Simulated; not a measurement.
Na2H at 2 levels of theory: results, times and hardware

Na2H has 3 atoms, and is taken here with a charge of +1 and with spin multiplicity 1. A run at the r²SCAN-D4/aug-cc-pVTZ level (123 basis functions) took 2.4 s, on 1 thread of an Intel Xeon 6975P-C (Granite Rapids). Every run below took under ten seconds.

No bond of normal length joins Na, H and Na, which come within 3.05 Å. Single point with forces, computed with an electronic-structure code. Settings: aug-cc-pVTZ (123 functions). r²SCAN-D4 took 2.4 s on 1 thread of an Intel Xeon 6975P-C (Granite Rapids). Result: energy −324.90212 hartree.

Another geometry was used too. No bond of normal length joins Na, Na and H, which come within 2.52 Å. Single point with forces, run with an electronic-structure code. Settings: aug-cc-pVTZ (123 functions). HF took 1.2 s on 1 thread of an Arm Neoverse V1. Result: energy −324.01847 hartree.

The r²SCAN-D4 run was launched with:
    dft run input.yaml --threads 1 --pin off --max-ram 2560MiB --backend cpu --events-out ev --progress --plain --runs-dir out

Each time is the wall time of a single run on a shared host, where other jobs can slow it. The program was a development build of December 2026, and later builds may differ in speed. Unless noted, its times include a search for a lower state from other starts. Results belong to these settings; their convergence is not shown here.
